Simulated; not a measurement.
How long does HSE06 take for Mo24S46?

The system is a supercell of composition Mo24S46. A run at the HSE06 level (70 atoms, 1×1×1 shifted k mesh) finished in 25 s, on one NVIDIA H100 GPU and 4 threads of an AMD EPYC 7R13 (Zen 3), building on an earlier run.

Cell: 70 atoms, edges of 10.816, 10.816 and 12.083 Å, angles of 90°, 90° and 120°, 17.49 Å³ per atom. Single points with forces, computed with an electronic-structure code. Settings: no spin polarisation. Each one ran with one NVIDIA H100 GPU and 4 threads of an AMD EPYC 7R13 (Zen 3).

Method  Basis                         k mesh         Gap (eV)  Largest force (eV/Å)  Wall time  Notes
PBE     PAW (an earlier set), 420 eV  2×2×2 shifted  0.75      0.079                 15 s       started from an earlier run; also populations and analysis of states
r²SCAN  PAW (an earlier set), 500 eV  1×1×1 shifted  1.12      0.206                 6.5 s
HSE06   PAW (an earlier set), 420 eV  1×1×1 shifted  1.62      0.561                 25 s       started from an earlier run; also populations and analysis of states

No ratio to PBE is drawn for r²SCAN or HSE06, since the runs differ in settings.

Times are wall-clock times, each measured once on a shared host, where other jobs can slow it. Other jobs may have used the GPU too. The times of the program are those of a development build of December 2026. Gaps lie between the cell's highest filled and lowest empty level on the k mesh. The results hold for the settings shown, and need not be converged.
